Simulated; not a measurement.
# Timings for B2NH7: PBE, CCSD(T) and more

B2NH7 has 10 atoms, and is taken here with a charge of −1 and with spin multiplicity 2. A run at the CCSD(T)/def2-TZVPD level (174 basis functions) finished in 5.9 min, on 4 threads of an Arm Neoverse V1, building on an earlier run.

Neighbour distances: B–N 1.56 Å, B–B 1.90 Å, N–H 1.02 Å, B–H 1.20 to 1.35 Å. Single points, computed with an electronic-structure code. Settings: def2-TZVPD (174 functions); unrestricted; no search from other starts; started from an earlier run. Each one ran with 4 threads of an Arm Neoverse V1.

| Method | Energy (hartree) | Correlation energy (hartree) | Wall time | Notes |
| --- | --- | --- | --- | --- |
| PBE-D4 | −108.54794 | – | 4.9 s |  |
| r²SCAN-D4 | −108.63519 | – | 9.5 s |  |
| PBE0-D4 | −108.56932 | – | 6.0 s |  |
| CCSD(T) | −108.43552 | −0.52974 | 5.9 min | 3 frozen orbitals |

No ratio to PBE-D4 is drawn for r²SCAN-D4, PBE0-D4 or CCSD(T), because of different settings or a start from an earlier run. The highest filled level lies above zero in at least one run, where the extra charge is then held only by the finite basis.

The CCSD(T) run was launched with `dft run in.yaml --threads 4 --pin off --events-out ev --progress --plain --max-ram 3916MiB`.

Each time is the wall time of a single run on a host shared with other jobs, which makes it rough. The times of the program are those of a development build of December 2026. The results hold for the settings shown, and need not be converged.
